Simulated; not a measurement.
# Ru16Al16H at 2 levels of theory: results, times and hardware

The system is a supercell of composition Ru16Al16H. A run at the r²SCAN level (33 atoms, 2×2×2 k mesh) finished in 13 s, on 8 threads of an Intel Xeon Platinum 8488C (Sapphire Rapids). Every run below took under a minute.

Cell: 33 atoms, edges of 8.495 Å, angles of 60°, 13.14 Å³ per atom. Single points with forces, run with an electronic-structure code. Settings: no spin polarisation. Hardware for each run: 8 threads of an Intel Xeon Platinum 8488C (Sapphire Rapids).

| Method | Basis | k mesh | Gap (eV) | Largest force (eV/Å) | Wall time |
| --- | --- | --- | --- | --- | --- |
| PBE | PAW (an earlier set), 420 eV | 4×4×4 | none | 0.077 | 34 s |
| r²SCAN | PAW (an earlier set), 500 eV | 2×2×2 | none | 0.153 | 13 s |

No ratio is drawn from the two times, since the runs differ in settings.

The r²SCAN run was launched with `dft run input.yaml --threads 8 --pin off --max-ram 18841MiB --backend cpu --events-out ev --progress --plain --runs-dir out`.

Each time is the wall time of a single run on a shared host, where other jobs can slow it. The program was a development build of December 2026, and later builds may differ in speed. The 2×2×2 mesh is coarse, and a denser one would cost more. Results belong to these settings; their convergence is not shown here.
